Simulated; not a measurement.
# What PBE and r²SCAN cost for YNi2B2C

The system is a crystal of composition YNi2B2C. A relaxation of cell and atoms at the r²SCAN level (6 atoms, 14×14×14 k mesh) finished in 3.3 min, on 2 threads of an Arm Neoverse V2.

Starting cell: 6 atoms, space group I4/mmm, edges of 5.787 Å, angles of 144.4°, 144.4° and 51.3°, 10.89 Å³ per atom. Relaxations of cell and atoms, computed with an electronic-structure code. Settings: a 14×14×14 k mesh; no spin polarisation. Each run used 2 threads of an Arm Neoverse V2.

| Method | Basis | Relaxed volume (Å³/atom) | Gap (eV) | Wall time |
| --- | --- | --- | --- | --- |
| PBE-D3(BJ) | PAW, 420 eV | 10.61 | none | 95 s |
| PBEsol | PAW, 420 eV | 10.55 | none | 84 s |
| r²SCAN | PAW, 500 eV | 10.74 | none | 3.3 min |

No ratio to PBE-D3(BJ) is drawn for r²SCAN, since the runs differ in settings.

The r²SCAN run was launched with `dft run input.yaml --threads 2 --pin off --max-ram 5120MiB --backend cpu --events-out ev --progress --plain --runs-dir out`.

Times are wall-clock times, each measured once on a shared host, where other jobs can slow it. The times of the program are those of a development build of December 2026. Results belong to these settings; their convergence is not shown here.
